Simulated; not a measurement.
# What PBE and HSE06 cost for HfSb

The system is a crystal of composition HfSb. A run at the HSE06 level (4 atoms, 6×6×4 k mesh) took 99 s, on 2 threads of an Arm Neoverse V2. Every run below took under five minutes.

Cell: 4 atoms, space group P6_3/mmc, edges of 4.190, 4.190 and 6.599 Å, angles of 90°, 90° and 120°, 25.08 Å³ per atom. Single points with forces, stress, populations and fields on a grid, computed with an electronic-structure code. Settings: no spin polarisation. Each one ran with 2 threads of an Arm Neoverse V2.
- PBE (plane waves to 420 eV with PAW; 10×10×6 mesh; also bands on a path, DOS and Bader charges): 41 s; no gap, pressure 0.0 GPa
- r²SCAN (plane waves to 500 eV with PAW; 10×10×6 mesh): 21 s; no gap, pressure −1.2 GPa
- HSE06 (plane waves to 420 eV with PAW; 6×6×4 mesh): 99 s; no gap, pressure −1.5 GPa

No ratio to PBE is drawn for r²SCAN or HSE06, since the runs differ in settings.

Starting cell: 4 atoms, space group P6_3/mmc, edges of 3.710, 3.710 and 6.401 Å, angles of 90°, 90° and 120°, 19.08 Å³ per atom. Relaxation of cell and atoms, run with an electronic-structure code. Settings: plane waves to 500 eV with PAW; a 6×6×4 k mesh; no spin polarisation. r²SCAN took 85 s on 1 thread of an Arm Neoverse V2. Result: relaxed volume 24.36 Å³/atom, no gap.

The HSE06 run was launched with `dft run input.yaml --threads 2 --pin off --max-ram 2662MiB --backend cpu --events-out ev --progress --plain --runs-dir out`.

Each time is the wall time of a single run on a shared host, where other jobs can slow it. The times of the program are those of a development build of December 2026. The results hold for the settings shown, and need not be converged.
